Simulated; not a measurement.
# BGe18H28: results and run times by method

BGe18H28 has 47 atoms, and is taken here with a charge of +1 and with spin multiplicity 1. A run at the PBE0-D4/def2-TZVP level (1063 basis functions) needed 10 s, on one NVIDIA H100 GPU and 11 threads of an AMD EPYC 7R13 (Zen 3).

Neighbour distances: Ge–Ge 2.42 to 2.48 Å, B–Ge 2.07 to 2.14 Å, Ge–H 1.54 to 1.55 Å, B–H 1.22 Å. Single points, computed with an electronic-structure code. Settings: def2-TZVP (1063 functions); no search from other starts; density fitting. Hardware for each run: one NVIDIA H100 GPU and 11 threads of an AMD EPYC 7R13 (Zen 3).
- PBE-D4 (started from an earlier run): 5.5 s; energy −37422.18810 hartree, HOMO–LUMO gap 0.43 eV
- HF (started from an earlier run): 10 s; energy −37397.55274 hartree, HOMO–LUMO gap 5.53 eV
- PBE0-D4: 10 s; energy −37423.18215 hartree, HOMO–LUMO gap 1.47 eV

No ratio to PBE-D4 is drawn for PBE0-D4, since the runs differ in settings.

The PBE0-D4 run was launched with `dft run in.yaml --threads 11 --pin off --events-out ev --progress --plain --max-ram 120832MiB --backend cuda --devices 0, --max-vram 75GiB`.

Each time is the wall time of a single run on a host shared with other jobs, which makes it rough. The times of the program are those of a development build of December 2026. Results belong to these settings; their convergence is not shown here.
